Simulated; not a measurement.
# The cost of calculations on C3H12AlNO

C3H12AlNO has 18 atoms, and is taken here as neutral and with spin multiplicity 3, which need not be its ground state. A run at the CCSD(T)/def2-SVP level (148 basis functions) needed 2.4 min, on 4 threads of an Arm Neoverse V1.

Neighbour distances include: Al–O 1.78 Å, Al–N 2.06 Å, C–O 1.40 Å, C–C 1.53 Å. No bond of normal length joins C3H10AlNO, H and H, which come within 0.84 Å. Single points, run with an electronic-structure code. Settings: unrestricted. Each one ran with 4 threads of an Arm Neoverse V1.
- MP2 (def2-TZVPP, 365 functions; 10 frozen orbitals): 20 s; energy −492.95911 hartree, correlation energy −1.08169 hartree
- CCSD(T) (def2-SVP, 148 functions; 10 frozen orbitals): 2.4 min; energy −492.46909 hartree, correlation energy −0.96917 hartree

No cost ratio is given, since the runs differ in settings.

The CCSD(T)/def2-SVP run was launched with `dft run input.yaml --threads 4 --pin off --max-ram 7830MiB --events-out events.jsonl --progress --plain --runs-dir runs`.

Times are wall-clock times, each measured once on a host shared with other jobs, which makes it rough. The program was a development build of December 2026, and later builds may differ in speed. Unless noted, its times include a search for a lower state from other starts. The results hold for the settings shown, and need not be converged.
